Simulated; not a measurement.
# Timings for ScGa63As64: PBE, HSE06 and more

The system is a supercell of composition ScGa63As64. A run at the HSE06 level (128 atoms, 1×1×1 k mesh) took 61 s, on one NVIDIA H100 GPU and 4 threads of an AMD EPYC 7R13 (Zen 3), building on an earlier run. Every run below took under five minutes.

Cell: 128 atoms, edges of 16.023 Å, angles of 60°, 22.72 Å³ per atom. Single points with forces, run with an electronic-structure code. Settings: no spin polarisation. Each run used one NVIDIA H100 GPU and 4 threads of an AMD EPYC 7R13 (Zen 3).
- PBE (plane waves to 420 eV with PAW (an earlier set); 2×2×2 shifted mesh; started from an earlier run; also populations and analysis of states): 88 s; gap 1.13 eV, largest force 0.080 eV/Å
- r²SCAN (plane waves to 500 eV with PAW (an earlier set); 2×2×2 shifted mesh): 27 s; gap 1.50 eV, largest force 0.163 eV/Å
- HSE06 (plane waves to 420 eV with PAW (an earlier set); 1×1×1 mesh; started from an earlier run; also populations and analysis of states): 61 s; gap 1.47 eV, largest force 0.148 eV/Å

No ratio to PBE is drawn for r²SCAN or HSE06, since the runs differ in settings.

Each time is the wall time of a single run on a host shared with other jobs, which makes it rough. Other jobs may have used the GPU too. The times of the program are those of a development build of December 2026. Gaps lie between the cell's highest filled and lowest empty level on the k mesh. The results hold for the settings shown, and need not be converged.
